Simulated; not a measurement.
# C3H11AlO at 11 levels of theory: results, times and hardware

C3H11AlO has 16 atoms, and is taken here with a charge of +1 and with spin multiplicity 2. A run at the CCSD(T)/def2-TZVPP level (320 basis functions) took 38 s, on one NVIDIA H100 GPU and 2 threads of an AMD EPYC 7R13 (Zen 3).

Neighbour distances: Al–O 2.06 Å, Al–C 1.97 to 1.98 Å, O–H 0.96 Å, C–H 1.10 Å. Single points, run with an electronic-structure code. Settings: unrestricted. Each one ran with one NVIDIA H100 GPU and 2 threads of an AMD EPYC 7R13 (Zen 3).

| Method | Basis | Energy (hartree) | Correlation energy (hartree) | Wall time | Notes |
| --- | --- | --- | --- | --- | --- |
| PBE-D4 | def2-TZVPP (320 functions) | −438.01846 | – | 18 s |  |
| r²SCAN-D4 | def2-TZVPP (320 functions) | −438.26895 | – | 16 s |  |
| B3LYP-D4 | def2-TZVPP (320 functions) | −438.45270 | – | 13 s |  |
| PBE0-D4 | def2-TZVPP (320 functions) | −438.05847 | – | 11 s |  |
| ωB97M-V | def2-TZVPP (320 functions) | −438.26554 | – | 18 s |  |
| B2PLYP | def2-TZVPP (320 functions) | −438.10734 | – | 12 s | 9 frozen orbitals |
| MP2 | def2-QZVPP (628 functions) | −437.53703 | −0.91052 | 18 s | 9 frozen orbitals |
| CCSD(T) | def2-TZVPP (320 functions) | −437.55697 | −0.94748 | 38 s | 9 frozen orbitals |

No ratio to PBE-D4/def2-TZVPP is drawn for the higher levels, because of different settings or searches for a lower state.

Another geometry was used too. Neighbour distances: Al–O 1.95 Å, Al–C 1.94 to 2.34 Å, O–H 0.97 Å, C–H 1.10 to 1.11 Å. Single points, computed with an electronic-structure code. Settings: def2-SVP (129 functions); unrestricted. Hardware for each run: 8 threads of an Arm Neoverse V2.

| Method | Energy (hartree) | Correlation energy (hartree) | Wall time | Notes |
| --- | --- | --- | --- | --- |
| PBE | −437.71375 | – | 1.3 s |  |
| HF | −436.34954 | – | 0.62 s |  |
| RPA@PBE | −437.47198 | −1.16750 | 3.3 s | 9 frozen orbitals |

No ratio to PBE is drawn for RPA@PBE, because of searches for a lower state.

The CCSD(T)/def2-TZVPP run was launched with `dft run in.yaml --threads 2 --pin off --events-out ev --progress --plain --max-ram 32768MiB --backend cuda --devices 0, --max-vram 18GiB`.

Each time is the wall time of a single run on a shared host, where other jobs can slow it. Other jobs may have used the GPU too. The program was a development build of December 2026, and later builds may differ in speed. Unless noted, its times include a search for a lower state from other starts. The results hold for the settings shown, and need not be converged.
